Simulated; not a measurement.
# Timings for GeNHOClF: PBE0, CCSD(T) and more

GeNHOClF (SMILES [F][Ge-2][Cl].[NH+]#[O+]) has 6 atoms, and is taken here as neutral and with spin multiplicity 1. A run at the CCSD(T)/def2-SVP level (97 basis functions) took 17 s, on 1 thread of an Intel Xeon Platinum 8259CL (Cascade Lake). Every run below took under a minute.

Neighbour distances: Ge–Cl 2.22 Å, Ge–F 1.80 Å, N–O 1.21 Å, N–H 1.07 Å. No bond of normal length joins GeClF and NHO, which come within 1.81 Å. Single points, computed with an electronic-structure code. Each one ran with 1 thread of an Intel Xeon Platinum 8259CL (Cascade Lake).

| Method | Basis | Energy (hartree) | Correlation energy (hartree) | HOMO–LUMO gap (eV) | Dipole (D) | Wall time | Notes |
| --- | --- | --- | --- | --- | --- | --- | --- |
| PBE0 | def2-TZVPD (226 functions) | −2767.08683 | – | 3.95 | 2.08 | 19 s | also forces |
| MP2 | def2-TZVPP (197 functions) | −2765.40478 | −1.10620 | – | – | 11 s | 17 frozen orbitals |
| CCSD(T) | def2-SVP (97 functions) | −2764.51037 | −0.92434 | – | – | 17 s | 17 frozen orbitals |

No ratio to PBE0/def2-TZVPD is drawn for MP2/def2-TZVPP or CCSD(T)/def2-SVP, since the runs differ in settings.

The CCSD(T)/def2-SVP run was launched with `dft run input.yaml --threads 1 --pin off --max-ram 2610MiB --events-out events.jsonl --progress --plain --runs-dir runs`.

Each time is the wall time of a single run on a shared host, where other jobs can slow it. The times of the program are those of a development build of December 2026. Unless noted, its times include a search for a lower state from other starts. Results belong to these settings; their convergence is not shown here.
